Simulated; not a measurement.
# What r²SCAN and HSE06 cost for SrPSe3

The system is a crystal of composition SrPSe3. A run at the HSE06 level (20 atoms, 4×2×2 k mesh) finished in 12 min, on 6 threads of an AMD EPYC 7R43 (Zen 3).

Cell: 20 atoms, space group P2_1/c, edges of 7.044, 7.871 and 11.978 Å, angles of 90°, 124.4° and 90°, 27.40 Å³ per atom. Single points with forces, stress, DOS, Bader charges, populations and fields on a grid, run with an electronic-structure code. Settings: no spin polarisation. Each run used 6 threads of an AMD EPYC 7R43 (Zen 3).
- r²SCAN (plane waves to 500 eV with PAW (an earlier set); 4×4×4 mesh; also bands on a path): 2.8 min; gap 2.61 eV, pressure 0.0 GPa, largest force 0.011 eV/Å
- HSE06 (plane waves to 420 eV with PAW (an earlier set); 4×2×2 mesh; also bands on a path): 12 min; gap 3.20 eV, pressure −0.2 GPa, largest force 0.118 eV/Å
- PBE0 (plane waves to 420 eV with PAW (an earlier set); 4×2×2 mesh): 6.8 min; gap 3.91 eV, pressure −0.3 GPa, largest force 0.132 eV/Å

No ratio to r²SCAN is drawn for HSE06 or PBE0, since the runs differ in settings.

Starting cell: 20 atoms, space group P2_1/c, edges of 6.963, 7.788 and 11.908 Å, angles of 90°, 124.3° and 90°, 26.68 Å³ per atom. Relaxation of cell and atoms, computed with an electronic-structure code. Settings: plane waves to 500 eV with PAW (an earlier set); a 4×4×2 k mesh; no spin polarisation. r²SCAN took 2.5 min on 6 threads of an AMD EPYC 7R43 (Zen 3). Result: relaxed volume 27.40 Å³/atom, gap 2.61 eV.

The HSE06 run was launched with `dft run input.yaml --threads 6 --pin off --max-ram 14336MiB --backend cpu --events-out ev --progress --plain --runs-dir out`.

Each time is the wall time of a single run on a shared host, where other jobs can slow it. The program was a development build of December 2026, and later builds may differ in speed. Gaps are read on the k mesh, which can miss the band edges. The results hold for the settings shown, and need not be converged.
